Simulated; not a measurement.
# How long does r²SCAN take for ZnSe4?

The system is a crystal of composition ZnSe4. A run at the r²SCAN level (5 atoms, 8×8×4 k mesh) took 69 s, on 1 thread of an Intel Xeon at 2.7 GHz. Every run below took under five minutes.

Cell: 5 atoms, space group C2, edges of 4.161, 4.161 and 8.299 Å, angles of 103.8°, 103.8° and 71.3°, 26.02 Å³ per atom. Single points, run with an electronic-structure code. Settings: an 8×8×4 k mesh; no spin polarisation. Hardware for each run: 1 thread of an Intel Xeon at 2.7 GHz.
- PBE (plane waves to 420 eV with PAW; started from an earlier run; also bands on a path): 93 s; gap 0.77 eV
- r²SCAN (plane waves to 500 eV with PAW; also forces and stress): 69 s; gap 0.95 eV, pressure −1.7 GPa, largest force 0.307 eV/Å

No cost ratio is given, since the runs differ in settings.

The r²SCAN run was launched with `dft run input.yaml --threads 1 --pin off --max-ram 2560MiB --backend cpu --events-out ev --progress --plain --runs-dir out`.

Times are wall-clock times, each measured once on a host shared with other jobs, which makes it rough. The times of the program are those of a development build of December 2026. Gaps are read on the k mesh, which can miss the band edges. Results belong to these settings; their convergence is not shown here.
